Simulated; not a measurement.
# The cost of calculations on C2H9AlSSi

C2H9AlSSi has 14 atoms, and is taken here as neutral and with spin multiplicity 1. A run at the CCSD(T)/def2-SVP level (127 basis functions) needed 17 s, on 2 threads of an Intel Xeon Platinum 8488C (Sapphire Rapids). Every run below took under a minute.

Neighbour distances include: Al–S 2.57 Å, Al–Si 2.45 Å, C–S 1.89 Å, Al–C 1.96 to 1.97 Å. Single points, run with an electronic-structure code. Each one ran with 2 threads of an Intel Xeon Platinum 8488C (Sapphire Rapids).
- MP2 (def2-TZVPP, 314 functions; 17 frozen orbitals): 9.9 s; energy −1010.16176 hartree, correlation energy −0.74484 hartree
- CCSD(T) (def2-SVP, 127 functions; 17 frozen orbitals): 17 s; energy −1009.69241 hartree, correlation energy −0.68872 hartree

No cost ratio is given, since the runs differ in settings.

Another geometry was used too. Neighbour distances include: Al–S 2.54 Å, Al–Si 2.42 Å, C–S 1.87 Å, Al–C 2.00 to 2.02 Å. Single point, run with an electronic-structure code. Settings: def2-SVP (127 functions); no search from other starts. r²SCAN-D4 took 2.5 s on 2 threads of an Intel Xeon Platinum 8488C (Sapphire Rapids). Result: energy −1011.25728 hartree, HOMO–LUMO gap 4.94 eV.

The CCSD(T)/def2-SVP run was launched with `dft run input.yaml --threads 2 --pin off --max-ram 5220MiB --events-out events.jsonl --progress --plain --runs-dir runs`.

Times are wall-clock times, each measured once on a host shared with other jobs, which makes it rough. The program was a development build of December 2026, and later builds may differ in speed. Unless noted, its times include a search for a lower state from other starts. Results belong to these settings; their convergence is not shown here.
